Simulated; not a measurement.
What HF and r²SCAN cost for GaBSiH2

GaBSiH2 has 5 atoms, and is taken here as neutral and with spin multiplicity 1. A run at the r²SCAN-D4/def2-SVP level (74 basis functions) finished in 3.3 s, on 1 thread of an Intel Xeon at 2.5 GHz (Skylake/Cascade Lake). Every run below took under ten seconds.

Neighbour distances: Ga–Si 2.51 Å, B–Si 1.89 Å, B–H 1.18 to 1.20 Å. Single points, computed with an electronic-structure code. Hardware for each run: 1 thread of an Intel Xeon at 2.5 GHz (Skylake/Cascade Lake).

Method     Basis                    Energy (hartree)  Wall time  Notes
r²SCAN-D4  def2-SVP (74 functions)  −2239.88492       3.3 s      no search from other starts
HF         STO-3G (34 functions)    −2211.85953       2.8 s

No cost ratio is given, since the runs differ in settings.

The r²SCAN-D4/def2-SVP run was launched with:
    dft run input.yaml --threads 1 --pin off --max-ram 2610MiB --events-out events.jsonl --progress --plain --runs-dir runs

Times are wall-clock times, each measured once on a host shared with other jobs, which makes it rough. The times of the program are those of a development build of December 2026. Unless noted, its times include a search for a lower state from other starts. The results hold for the settings shown, and need not be converged.
